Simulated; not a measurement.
# Timings for C2H7B2FO2: PBE0, CCSD(T) and more

C2H7B2FO2 (SMILES CCOBOBF) has 14 atoms, and is taken here as neutral and with spin multiplicity 3, which need not be its ground state. A run at the CCSD(T)/def2-SVP level (133 basis functions) finished in 1.8 min, on 4 threads of an Arm Neoverse V1. Every run below took under five minutes.

Neighbour distances include: C–O 1.43 Å, B–F 1.34 Å, B–O 1.34 to 1.43 Å, C–C 1.52 Å. Single points, run with an electronic-structure code. Settings: unrestricted. Each run used 4 threads of an Arm Neoverse V1.

| Method | Basis | Energy (hartree) | Correlation energy (hartree) | Wall time | Notes |
| --- | --- | --- | --- | --- | --- |
| MP2 | def2-TZVPP (315 functions) | −379.76187 | −1.24055 | 19 s | 7 frozen orbitals |
| CCSD(T) | def2-SVP (133 functions) | −379.13933 | −1.06836 | 1.8 min | 7 frozen orbitals |

No ratio is drawn from the two times, since the runs differ in settings.

Another geometry was used too. Neighbour distances include: C–O 1.43 Å, B–F 1.33 Å, B–O 1.34 to 1.38 Å, C–C 1.52 Å. Single point, computed with an electronic-structure code. Settings: def2-SVPD (205 functions); unrestricted. PBE0 took 14 s on 4 threads of an Arm Neoverse V1. Result: energy −379.65864 hartree.

The CCSD(T)/def2-SVP run was launched with `dft run input.yaml --threads 4 --pin off --max-ram 7830MiB --events-out events.jsonl --progress --plain --runs-dir runs`.

Times are wall-clock times, each measured once on a host shared with other jobs, which makes it rough. The times of the program are those of a development build of December 2026. Unless noted, its times include a search for a lower state from other starts. The results hold for the settings shown, and need not be converged.
